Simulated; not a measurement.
# The cost of calculations on CrSi16C15

The system is a supercell of composition CrSi16C15 with a charge of −1 per cell. A run at the HSE06 level (32 atoms, 1×1×1 shifted k mesh) needed 15 s, on one NVIDIA H100 GPU and 4 threads of an AMD EPYC 7R13 (Zen 3).

Cell: 32 atoms, edges of 6.156, 6.156 and 10.076 Å, angles of 90°, 90° and 120°, 10.33 Å³ per atom. Single points with forces, populations and analysis of states, computed with an electronic-structure code. Settings: a 1×1×1 shifted k mesh; spin-polarised; symmetry off.

| Method | Basis | Gap (eV) | Largest force (eV/Å) | Net moment (μB) | Wall time | Hardware |
| --- | --- | --- | --- | --- | --- | --- |
| r²SCAN | PAW, 500 eV | 0.56 | 1.090 | 3.00 | 40 s | 4 threads, AMD EPYC 7R13 (Zen 3) |
| HSE06 | PAW, 420 eV | – | 0.677 | – | 15 s | 1 × NVIDIA H100 + 4 threads, AMD EPYC 7R13 (Zen 3) |

No cost ratio is given, since the runs differ in hardware and settings. At one k point in this cell, the results of HSE06 may be off. The forces show that the atoms are well away from equilibrium.

The HSE06 run was launched with `dft run in.yaml --threads 4 --pin off --max-ram 42750MiB --runs-dir r --events-out ev --progress --plain --backend cuda --devices 0, --max-vram 37GiB`.

Each time is the wall time of a single run on a shared host, where other jobs can slow it. Other jobs may have used the GPU too. The times of the program are those of a development build of December 2026. With spin, its times can include a search for a lower state. Gaps lie between the cell's highest filled and lowest empty level on the k mesh. The 1×1×1 mesh is coarse, and a denser one would cost more. Results belong to these settings; their convergence is not shown here.
